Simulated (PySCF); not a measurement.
# How long does PBE0 take for C7H10O?

C7H10O (SMILES C=CC1C=COC1C) has 18 atoms, and is taken here as neutral and with spin multiplicity 1. A TDDFT calculation at the PBE0/def2-SVPD level (243 basis functions) needed 52 s in PySCF, on 1 thread of an Arm Neoverse V1.

Neighbour distances: C–O 1.36 to 1.44 Å, C–C 1.32 to 1.56 Å, C–H 1.07 to 1.10 Å. TDDFT calculations with polarisability, computed with PySCF 2.14.0 (with in-house routines). Settings: density fitting. Each one ran with 1 thread of an Arm Neoverse V1.

| Method | Basis | Lowest singlet excitation (eV) | HOMO–LUMO gap (eV) | Wall time | Notes |
| --- | --- | --- | --- | --- | --- |
| KT3 | pcSseg-0 (92 functions) | 4.56 | 4.41 | 13 s | 3 singlets and 5 triplets; continuum solvent, tetrahydrofuran |
| BHandHLYP | 6-311G** (204 functions) | 6.28 | 8.58 | 37 s | 1 singlet and 5 triplets; Tamm–Dancoff |
| PBE0 | def2-SVPD (243 functions) | 5.21 | 6.24 | 52 s | 6 singlets and 2 triplets; also fields on a grid |

No ratio to KT3/pcSseg-0 is drawn for BHandHLYP/6-311G** or PBE0/def2-SVPD, since the runs differ in settings.

Times are wall-clock times, each measured once on a host shared with other jobs, which makes it rough. Results belong to these settings; their convergence is not shown here.
